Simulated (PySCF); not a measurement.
# Timings for C5H12OSi2: mPW1PW91 and PBE0

C5H12OSi2 (SMILES C#CCC(C)[SiH2]O[SiH3]) has 20 atoms, and is taken here as neutral and with spin multiplicity 1. An NMR calculation at the PBE0/pcSseg-1 level (210 basis functions) finished in 74 s in PySCF, on 1 thread of an Arm Neoverse N1.

Neighbour distances include: Si–O 1.65 to 1.66 Å, Si–C 1.88 Å, C–C 1.21 to 1.54 Å, Si–H 1.49 to 1.50 Å. NMR calculations, computed with PySCF 2.14.0 (with in-house routines). Settings: pcSseg-1 (210 functions); density fitting. Each run used 1 thread of an Arm Neoverse N1.
- PBE0 (continuum solvent, dichloromethane): 74 s; mean C shielding 139.8 ppm, mean H shielding 28.21 ppm, HOMO–LUMO gap 7.93 eV
- mPW1PW91: 71 s; mean C shielding 139.2 ppm, mean H shielding 28.35 ppm, HOMO–LUMO gap 7.79 eV

No cost ratio is given, since the runs differ in settings.

Each time is the wall time of a single run on a shared host, where other jobs can slow it. Results belong to these settings; their convergence is not shown here.
